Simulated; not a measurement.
# How long does CCSD(T) take for C3H4BBrN2?

C3H4BBrN2 (SMILES Bc1[nH]cnc1Br) has 11 atoms, and is taken here as neutral and with spin multiplicity 1. A run at the CCSD(T)/def2-SVP level (136 basis functions) needed 56 s, on 2 threads of an Arm Neoverse V2. Every run below took under a minute.

Neighbour distances include: C–Br 1.88 Å, C–N 1.33 to 1.40 Å, C–C 1.41 Å, B–C 1.51 Å. Single points, computed with an electronic-structure code. Each run used 2 threads of an Arm Neoverse V2.

| Method | Basis | Energy (hartree) | Correlation energy (hartree) | Wall time | Notes |
| --- | --- | --- | --- | --- | --- |
| MP2 | def2-TZVPP (290 functions) | −2823.25076 | −1.24631 | 15 s | 15 frozen orbitals |
| CCSD(T) | def2-SVP (136 functions) | −2822.50447 | −1.09582 | 56 s | 15 frozen orbitals |

No ratio is drawn from the two times, since the runs differ in settings.

Another geometry was used too. Neighbour distances include: C–Br 1.86 Å, C–N 1.31 to 1.38 Å, C–C 1.40 Å, B–C 1.52 Å. Single point, run with an electronic-structure code. Settings: def2-SVP (136 functions); no search from other starts. r²SCAN-D4 took 3.9 s on 2 threads of an Arm Neoverse V2. Result: energy −2824.57497 hartree, HOMO–LUMO gap 3.60 eV.

The CCSD(T)/def2-SVP run was launched with `dft run input.yaml --threads 2 --pin off --max-ram 5220MiB --events-out events.jsonl --progress --plain --runs-dir runs`.

Each time is the wall time of a single run on a host shared with other jobs, which makes it rough. The program was a development build of December 2026, and later builds may differ in speed. Unless noted, its times include a search for a lower state from other starts. The results hold for the settings shown, and need not be converged.
